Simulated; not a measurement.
# The cost of calculations on Cd13H34S13

Cd13H34S13 has 60 atoms, and is taken here with a charge of −1 and with spin multiplicity 2. A run at the PBE0-D4/def2-TZVP level (1205 basis functions) finished in 23 s, on one NVIDIA H100 GPU and 11 threads of an AMD EPYC 7R13 (Zen 3).

Neighbour distances include: Cd–Cd 3.15 to 3.22 Å, Cd–S 2.48 to 3.05 Å, Cd–H 1.68 to 1.96 Å, S–H 1.36 to 1.42 Å. No bond of normal length joins Cd13H28S12, H2S, H2 and H2, which come within 2.37 Å. Single points, run with an electronic-structure code. Settings: def2-TZVP (1205 functions); unrestricted; no search from other starts; density fitting; core potential. Hardware for each run: one NVIDIA H100 GPU and 11 threads of an AMD EPYC 7R13 (Zen 3).
- PBE-D4 (started from an earlier run): 11 s; energy −7376.26461 hartree
- B97M-V (started from an earlier run): 20 s; energy −7377.08876 hartree
- PBE0-D4: 23 s; energy −7376.57401 hartree

No ratio to PBE-D4 is drawn for B97M-V or PBE0-D4, because of different settings or a start from an earlier run.

The PBE0-D4 run was launched with `dft run in.yaml --threads 11 --pin off --events-out ev --progress --plain --max-ram 166912MiB --backend cuda --devices 0, --max-vram 75GiB`.

Times are wall-clock times, each measured once on a shared host, where other jobs can slow it. The times of the program are those of a development build of December 2026. Results belong to these settings; their convergence is not shown here.
